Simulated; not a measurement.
Timings for NiI2: PBE, RPA@PBE and more

NiI2 has 3 atoms, and is taken here as neutral and with spin multiplicity 5, which need not be its ground state. A run at the RPA@PBE/def2-TZVP level (145 basis functions) finished in 9.5 s, on 4 threads of an Arm Neoverse V2, building on an earlier run.

Neighbour distances: I–I 3.21 Å, Ni–I 2.68 Å. Single points, run with an electronic-structure code. Settings: unrestricted; no search from other starts. Each run used 4 threads of an Arm Neoverse V2.

Method     Basis                      Energy (hartree)  Correlation energy (hartree)  Wall time  Notes
LDA        def2-TZVP (145 functions)  −2100.24480       –                             3.3 s      core potential; started from an earlier run
PBE-D4     def2-TZVP (145 functions)  −2103.48432       –                             12 s       core potential; started from an earlier run
B97M-V     def2-TZVP (145 functions)  −2103.39283       –                             28 s       core potential; started from an earlier run
r²SCAN-D4  def2-TZVP (145 functions)  −2103.96894       –                             15 s       core potential; started from an earlier run
HF         STO-3G (72 functions)      −15191.70329      –                             2.9 s
BHLYP-D4   def2-TZVP (145 functions)  −2103.60987       –                             7.5 s      core potential; started from an earlier run
LC-ωPBE    def2-TZVP (145 functions)  −2103.58717       –                             7.5 s      core potential; started from an earlier run
PBE0-D4    def2-TZVP (145 functions)  −2103.53380       –                             7.5 s      core potential; started from an earlier run
B2PLYP     def2-TZVP (145 functions)  −2103.17217       –                             8.0 s      13 frozen orbitals; core potential; started from an earlier run
MP2        def2-TZVP (145 functions)  −2101.71734       −1.49498                      3.6 s      13 frozen orbitals; core potential; started from an earlier run
RPA@PBE    def2-TZVP (145 functions)  −2102.07768       −2.03052                      9.5 s      13 frozen orbitals; core potential; started from an earlier run

No ratio to PBE-D4/def2-TZVP is drawn for the higher levels, because of a start from an earlier run. ⟨S²⟩ of the unrestricted determinant reaches 6.23, against 6.00 for a pure spin state.

The RPA@PBE/def2-TZVP run was launched with:
    dft run in.yaml --threads 4 --pin off --events-out ev --progress --plain --max-ram 3916MiB

Each time is the wall time of a single run on a shared host, where other jobs can slow it. The times of the program are those of a development build of December 2026. The results hold for the settings shown, and need not be converged.
